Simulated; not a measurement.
# Timings for CaIn2As2: PBE, r²SCAN and more

The system is a crystal of composition CaIn2As2. A relaxation of cell and atoms at the r²SCAN level (10 atoms, 12×12×2 k mesh) took 2.7 min, on 4 threads of an Arm Neoverse V2.

Starting cell: 10 atoms, space group P6_3/mmc, edges of 4.220, 4.220 and 17.908 Å, angles of 90°, 90° and 120°, 27.61 Å³ per atom. Relaxations of cell and atoms, run with an electronic-structure code. Settings: a 12×12×2 k mesh; no spin polarisation. Hardware for each run: 4 threads of an Arm Neoverse V2.
- LDA (plane waves to 420 eV with PAW): 87 s; relaxed volume 25.32 Å³/atom, gap 0.11 eV
- PBE-D3(BJ) (plane waves to 420 eV with PAW): 75 s; relaxed volume 26.45 Å³/atom, gap 0.07 eV
- r²SCAN (plane waves to 500 eV with PAW): 2.7 min; relaxed volume 26.84 Å³/atom, gap 0.33 eV

No ratio to PBE-D3(BJ) is drawn for r²SCAN, since the runs differ in settings.

The r²SCAN run was launched with `dft run input.yaml --threads 4 --pin off --max-ram 10240MiB --backend cpu --events-out ev --progress --plain --runs-dir out`.

Times are wall-clock times, each measured once on a host shared with other jobs, which makes it rough. The times of the program are those of a development build of December 2026. Gaps are read on the k mesh, which can miss the band edges. Results belong to these settings; their convergence is not shown here.
